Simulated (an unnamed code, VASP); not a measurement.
# Ga6N6 at 2 levels of theory: results, times and hardware

The system is an interface cell of composition Ga6N6. A relaxation of the atoms and part of the cell at the r²SCAN level (12 atoms, 12×12×2 k mesh) took 28 s in the unnamed code, on 4 threads of an Intel Xeon 6975P-C (Granite Rapids).

Starting cell: 12 atoms, edges of 3.181, 3.181 and 15.582 Å, angles of 90°, 90° and 120°. Relaxation of the atoms and part of the cell, computed with the unnamed code. Further output: fields on a grid. Settings: plane waves to 500 eV with PAW (an earlier set); a 12×12×2 k mesh; no spin polarisation. r²SCAN took 28 s on 4 threads of an Intel Xeon 6975P-C (Granite Rapids). Result: gap 2.23 eV.

Another structure of this composition: 12 atoms, edges of 3.216, 3.216 and 15.749 Å, angles of 90°, 90° and 120°. Single point with forces and stress, run with VASP 6.6.1. Settings: plane waves to 520 eV with PAW (Ga_d, N); a 12×12×2 k mesh; no spin polarisation; PBE. Result: gap 1.60 eV, largest force 0.009 eV/Å.

The r²SCAN run was launched with `dft run input.yaml --threads 4 --pin off --max-ram 10240MiB --backend cpu --events-out ev --progress --plain --runs-dir out`.

Each time is the wall time of a single run on a shared host, where other jobs can slow it. The unnamed code was a development build of December 2026, and later builds may differ in speed. Gaps lie between the cell's highest filled and lowest empty level on the k mesh. Results belong to these settings; their convergence is not shown here.
